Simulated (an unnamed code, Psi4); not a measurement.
Timings for Na2H2O2: MP2 and more

Na2H2O2 has 6 atoms, and is taken here with a charge of −1 and with spin multiplicity 2. A run at the MP2/def2-SVPD level (98 basis functions) finished in 9.9 s in Psi4, on 1 thread of an Intel Xeon Platinum 8488C (Sapphire Rapids).

Neighbour distances: Na–Na 2.83 Å, Na–O 2.12 Å, O–H 0.96 Å. Single points, run with the unnamed code. Settings: def2-TZVPD (168 functions); unrestricted; no search from other starts; started from an earlier run. Hardware for each run: 4 threads of an Intel Xeon at 2.7 GHz.

Method     Energy (hartree)
PBE-D4     −476.03566
r²SCAN-D4  −476.28708
PBE0-D4    −476.05368

No ratio to PBE-D4 is drawn for r²SCAN-D4 or PBE0-D4, because of a start from an earlier run. The highest filled level lies above zero in at least one run, where the extra charge is then held only by the finite basis.

Another geometry was used too. Neighbour distances: Na–Na 2.79 Å, Na–O 2.02 to 2.03 Å, O–H 0.96 Å. Single points, computed with Psi4 1.11. Settings: def2-SVPD (98 functions); unrestricted.

Method  Energy (hartree)  Correlation energy (hartree)  Wall time  Hardware                                               Notes
HF      −474.45004        –                             4.2 s      1 thread, Intel Xeon Platinum 8488C (Sapphire Rapids)
HSE06   −475.79880        –                             73 s       1 thread, Intel Xeon 6975P-C (Granite Rapids)          also forces
MP2     −474.91539        −0.46535                      9.9 s      1 thread, Intel Xeon Platinum 8488C (Sapphire Rapids)  4 frozen orbitals

No ratio to HF is drawn for HSE06 or MP2, since the runs differ in hardware or settings. The highest filled level lies above zero in at least one run, where the extra charge is then held only by the finite basis.

The MP2/def2-SVPD run was launched with:
    python h2na2o2.py

Each time is the wall time of a single run on a shared host, where other jobs can slow it. The results hold for the settings shown, and need not be converged.
